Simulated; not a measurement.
# Timings for Ge13Si3: PBEsol and HSE06

The system is a periodic cell of composition Ge13Si3. A run at the HSE06 level (64 atoms, 1×1×1 k mesh) needed 41 s, on one NVIDIA GB300 GPU and 8 threads of an Arm Neoverse V2.

Cell: 64 atoms, space group P1, edges of 11.244 Å, angles of 90°, 22.21 Å³ per atom. Single point with forces, populations and analysis of states, run with an electronic-structure code. Settings: plane waves to 420 eV with PAW; a 1×1×1 k mesh; no spin polarisation. HSE06 took 41 s on one NVIDIA GB300 GPU and 8 threads of an Arm Neoverse V2. Result: gap 0.99 eV, largest force 0.108 eV/Å.

Starting cell: 64 atoms, space group P1, edges of 11.259 Å, angles of 90°, 22.30 Å³ per atom. Relaxation of the atoms and part of the cell, run with an electronic-structure code. Further output: populations. Settings: plane waves to 420 eV with PAW; a 1×1×1 shifted k mesh; no spin polarisation; symmetry off. PBEsol took 7.4 s on one NVIDIA GB300 GPU and 8 threads of an Arm Neoverse V2. Result: relaxed volume 22.21 Å³/atom, gap 0.77 eV.

The HSE06 run was launched with `dft run in.yaml --threads 8 --pin off --max-ram 118750MiB --runs-dir r --events-out ev --progress --plain --backend cuda --devices 0,`.

Times are wall-clock times, each measured once on a host shared with other jobs, which makes it rough. Other jobs may have used the GPU too. The times of the program are those of a development build of December 2026. Gaps are read on the k mesh, which can miss the band edges. Results belong to these settings; their convergence is not shown here.
